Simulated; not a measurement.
# Timings for CH2FNaO: HF and r²SCAN

CH2FNaO has 6 atoms, and is taken here with a charge of +1 and with spin multiplicity 2. A run at the r²SCAN-D4/def2-SVP level (67 basis functions) took 2.1 s, on 2 threads of an Arm Neoverse V1.

Neighbour distances: Na–F 1.86 Å, C–O 1.18 Å, C–H 1.11 Å. No bond of normal length joins CH2O and NaF, which come within 2.11 Å. Single points, run with an electronic-structure code. Settings: unrestricted. Hardware for each run: 2 threads of an Arm Neoverse V1.
- r²SCAN-D4 (def2-SVP, 67 functions; no search from other starts): 2.1 s; energy −376.02409 hartree
- HF (STO-3G, 26 functions): 0.54 s; energy −370.16109 hartree

No ratio is drawn from the two times, since the runs differ in settings.

The r²SCAN-D4/def2-SVP run was launched with `dft run input.yaml --threads 2 --pin off --max-ram 4350MiB --events-out events.jsonl --progress --plain --runs-dir runs`.

Times are wall-clock times, each measured once on a host shared with other jobs, which makes it rough. The program was a development build of December 2026, and later builds may differ in speed. Unless noted, its times include a search for a lower state from other starts. Results belong to these settings; their convergence is not shown here.
